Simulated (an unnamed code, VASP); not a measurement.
# Timings for Pt3Br: PBE and r²SCAN

The system is a crystal of composition Pt3Br. A run at the r²SCAN level (4 atoms, 8×8×8 k mesh) needed 87 s in VASP, with 1 MPI rank on an AMD EPYC (Zen 5).

Starting cell: 4 atoms, space group Pm-3m, edges of 4.363 Å, angles of 90°, 20.76 Å³ per atom. Relaxation of cell and atoms, run with the unnamed code. Settings: plane waves to 420 eV with PAW; a 4×4×4 k mesh; no spin polarisation; PBE. Result: relaxed volume 17.06 Å³/atom, no gap.

Another cell: 4 atoms, space group Pm-3m, edges of 4.080 Å, angles of 90°, 16.98 Å³ per atom. Single point, computed with VASP 6.6.1. Settings: plane waves to 550 eV with PAW (Br, Pt); an 8×8×8 k mesh; no spin polarisation. r²SCAN took 87 s with 1 MPI rank on an AMD EPYC (Zen 5). Result: no gap, pressure −1.1 GPa.

The time of r²SCAN includes a first step with PBE, which took 22 s.

Each step of the r²SCAN run was launched with `mpirun -np 1 vasp_std > vasp.out`.

Each time is the wall time of a single run on a shared host, where other jobs can slow it. The results hold for the settings shown, and need not be converged.
